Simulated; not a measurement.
# C2HSeSi: results and run times by method

C2HSeSi (SMILES [Se]=C1C=[Si]1) has 5 atoms, and is taken here as neutral and with spin multiplicity 2. A run at the CCSD(T)/def2-SVP level (83 basis functions) finished in 18 s, on 1 thread of an Arm Neoverse V1.

Neighbour distances: C–Se 1.77 Å, Si–C 1.79 to 1.91 Å, C–C 1.36 Å, C–H 1.09 Å. Single points, computed with an electronic-structure code. Settings: unrestricted. Hardware for each run: 1 thread of an Arm Neoverse V1.

| Method | Basis | Energy (hartree) | Correlation energy (hartree) | Dipole (D) | Wall time | Notes |
| --- | --- | --- | --- | --- | --- | --- |
| PBE0 | def2-TZVPD (183 functions) | −2767.30192 | – | 1.15 | 24 s | also forces |
| MP2 | def2-TZVPP (166 functions) | −2765.68692 | −0.64624 | – | 34 s | 16 frozen orbitals |
| CCSD(T) | def2-SVP (83 functions) | −2765.14730 | −0.59103 | – | 18 s | 16 frozen orbitals |

No ratio to PBE0/def2-TZVPD is drawn for MP2/def2-TZVPP or CCSD(T)/def2-SVP, since the runs differ in settings.

The CCSD(T)/def2-SVP run was launched with `dft run input.yaml --threads 1 --pin off --max-ram 2610MiB --events-out events.jsonl --progress --plain --runs-dir runs`.

Each time is the wall time of a single run on a shared host, where other jobs can slow it. The program was a development build of December 2026, and later builds may differ in speed. Unless noted, its times include a search for a lower state from other starts. Results belong to these settings; their convergence is not shown here.
